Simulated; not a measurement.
# The cost of calculations on CNSeSn

CNSeSn (SMILES [C]#[N+][Sn-]=[Se]) has 4 atoms, and is taken here as neutral and with spin multiplicity 2. A run at the CCSD(T)/def2-SVP level (86 basis functions) finished in 1.7 min, on 1 thread of an Intel Xeon at 2.5 GHz (Skylake/Cascade Lake).

Neighbour distances: Sn–Se 2.53 Å, Sn–N 2.12 Å, C–N 1.19 Å. Single points, computed with an electronic-structure code. Settings: unrestricted; core potential. Each one ran with 1 thread of an Intel Xeon at 2.5 GHz (Skylake/Cascade Lake).

| Method | Basis | Energy (hartree) | Correlation energy (hartree) | Wall time | Notes |
| --- | --- | --- | --- | --- | --- |
| MP2 | def2-TZVPP (160 functions) | −2706.43260 | −0.85551 | 73 s | 15 frozen orbitals |
| CCSD(T) | def2-SVP (86 functions) | −2705.75847 | −0.59904 | 1.7 min | 15 frozen orbitals |

No cost ratio is given, since the runs differ in settings.

Another geometry was used too. Neighbour distances: Sn–Se 2.50 Å, Sn–N 2.11 Å, C–N 1.17 Å. Single point, run with an electronic-structure code. Settings: def2-SVP (86 functions); unrestricted; no search from other starts; core potential. r²SCAN-D4 took 9.6 s on 1 thread of an Intel Xeon at 2.5 GHz (Skylake/Cascade Lake). Result: energy −2708.34872 hartree.

The CCSD(T)/def2-SVP run was launched with `dft run input.yaml --threads 1 --pin off --max-ram 2610MiB --events-out events.jsonl --progress --plain --runs-dir runs`.

Each time is the wall time of a single run on a host shared with other jobs, which makes it rough. The program was a development build of December 2026, and later builds may differ in speed. Unless noted, its times include a search for a lower state from other starts. The results hold for the settings shown, and need not be converged.
